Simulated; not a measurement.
# What PBE and MP2 cost for Mo2O4

Mo2O4 has 6 atoms, and is taken here with a charge of −1 and with spin multiplicity 2. A run at the MP2/def2-TZVPD level (240 basis functions) took 9.5 s, on 4 threads of an Arm Neoverse V2, building on an earlier run.

Neighbour distances: Mo–Mo 2.52 Å, Mo–O 1.70 to 1.95 Å, O–O 1.47 Å. Single points, computed with an electronic-structure code. Settings: def2-TZVPD (240 functions); unrestricted; no search from other starts; core potential; started from an earlier run. Hardware for each run: 4 threads of an Arm Neoverse V2.
- PBE-D4 (also forces): 6.0 s; energy −437.31294 hartree
- r²SCAN-D4: 13 s; energy −437.45587 hartree
- PBE0-D4: 11 s; energy −437.15304 hartree
- r²SCAN0-D4: 32 s; energy −437.25336 hartree
- B2PLYP (4 frozen orbitals): 14 s; energy −437.09736 hartree
- MP2 (4 frozen orbitals): 9.5 s; energy −436.40214 hartree, correlation energy −1.79390 hartree

No ratio to PBE-D4 is drawn for the higher levels, since the runs differ in settings. ⟨S²⟩ of the unrestricted determinant reaches 3.27, against 0.75 for a pure spin state.

The MP2 run was launched with `dft run in.yaml --threads 4 --pin off --events-out ev --progress --plain --max-ram 4787MiB`.

Each time is the wall time of a single run on a host shared with other jobs, which makes it rough. The program was a development build of December 2026, and later builds may differ in speed. The results hold for the settings shown, and need not be converged.
